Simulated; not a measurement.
The cost of calculations on C5H4F2O

C5H4F2O (SMILES Cc1occ(F)c1F) has 12 atoms, and is taken here as neutral and with spin multiplicity 1. A run at the CCSD(T)/def2-SVP level (132 basis functions) took 26 s, on 4 threads of an Arm Neoverse V2. Every run below took under a minute.

Neighbour distances: C–F 1.32 Å, C–O 1.35 Å, C–C 1.36 to 1.48 Å, C–H 1.09 to 1.10 Å. Single points, run with an electronic-structure code. Hardware for each run: 4 threads of an Arm Neoverse V2.

Method   Basis                       Energy (hartree)  Correlation energy (hartree)  Wall time  Notes
MP2      def2-TZVPP (304 functions)  −467.05417        −1.51345                      6.9 s      8 frozen orbitals
CCSD(T)  def2-SVP (132 functions)    −466.25999        −1.27309                      26 s       8 frozen orbitals

No cost ratio is given, since the runs differ in settings.

Another geometry was used too. Neighbour distances: C–F 1.33 to 1.34 Å, C–O 1.34 to 1.35 Å, C–C 1.36 to 1.48 Å, C–H 1.07 to 1.09 Å. Single point, computed with an electronic-structure code. Settings: def2-SVP (132 functions); no search from other starts. r²SCAN-D4 took 1.8 s on 4 threads of an Arm Neoverse V2. Result: energy −467.21527 hartree.

The CCSD(T)/def2-SVP run was launched with:
    dft run input.yaml --threads 4 --pin off --max-ram 7830MiB --events-out events.jsonl --progress --plain --runs-dir runs

Times are wall-clock times, each measured once on a shared host, where other jobs can slow it. The program was a development build of December 2026, and later builds may differ in speed. Unless noted, its times include a search for a lower state from other starts. The results hold for the settings shown, and need not be converged.
